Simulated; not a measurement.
# The cost of calculations on C4H8BNSi

C4H8BNSi (SMILES NB1C=CC([SiH3])=C1) has 15 atoms, and is taken here as neutral and with spin multiplicity 1. A run at the CCSD(T)/def2-SVP level (142 basis functions) finished in 17 s, on 2 threads of an Intel Xeon 6975P-C (Granite Rapids).

Neighbour distances include: Si–C 1.87 Å, C–C 1.35 to 1.51 Å, B–N 1.39 Å, B–C 1.58 to 1.59 Å. Single points, run with an electronic-structure code. Each run used 2 threads of an Intel Xeon 6975P-C (Granite Rapids).

| Method | Basis | Energy (hartree) | Correlation energy (hartree) | Wall time | Notes |
| --- | --- | --- | --- | --- | --- |
| MP2 | def2-TZVPP (340 functions) | −525.36119 | −1.05680 | 13 s | 11 frozen orbitals |
| CCSD(T) | def2-SVP (142 functions) | −524.91177 | −0.96871 | 17 s | 11 frozen orbitals |

No ratio is drawn from the two times, since the runs differ in settings.

Another geometry was used too. Neighbour distances include: Si–C 1.87 Å, C–C 1.34 to 1.49 Å, B–N 1.38 Å, B–C 1.58 Å. Single point, run with an electronic-structure code. Settings: def2-SVP (142 functions); no search from other starts. r²SCAN-D4 took 1.8 s on 2 threads of an Intel Xeon 6975P-C (Granite Rapids). Result: energy −525.90131 hartree, HOMO–LUMO gap 2.70 eV.

The CCSD(T)/def2-SVP run was launched with `dft run input.yaml --threads 2 --pin off --max-ram 5220MiB --events-out events.jsonl --progress --plain --runs-dir runs`.

Each time is the wall time of a single run on a host shared with other jobs, which makes it rough. The program was a development build of December 2026, and later builds may differ in speed. Unless noted, its times include a search for a lower state from other starts. Results belong to these settings; their convergence is not shown here.
